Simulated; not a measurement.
# Timings for AuCu2: PBE, PBE0 and more

AuCu2 has 3 atoms, and is taken here with a charge of +1 and with spin multiplicity 3, which need not be its ground state. A run at the PBE0-D4/def2-TZVP level (130 basis functions) finished in 15 s, on 4 threads of an Arm Neoverse V2. Every run below took under a minute.

Neighbour distances: Au–Cu 2.54 Å, Cu–Cu 2.33 Å. Single points, run with an electronic-structure code. Settings: def2-TZVP (130 functions); unrestricted; no search from other starts; core potential. Hardware for each run: 4 threads of an Arm Neoverse V2.
- PBE-D4 (started from an earlier run): 9.0 s; energy −3416.06061 hartree
- r²SCAN-D4 (started from an earlier run): 14 s; energy −3416.52863 hartree
- PBE0-D4: 15 s; energy −3415.98896 hartree

No ratio to PBE-D4 is drawn for r²SCAN-D4 or PBE0-D4, because of different settings or a start from an earlier run.

The PBE0-D4 run was launched with `dft run in.yaml --threads 4 --pin off --events-out ev --progress --plain --max-ram 3916MiB`.

Times are wall-clock times, each measured once on a host shared with other jobs, which makes it rough. The times of the program are those of a development build of December 2026. The results hold for the settings shown, and need not be converged.
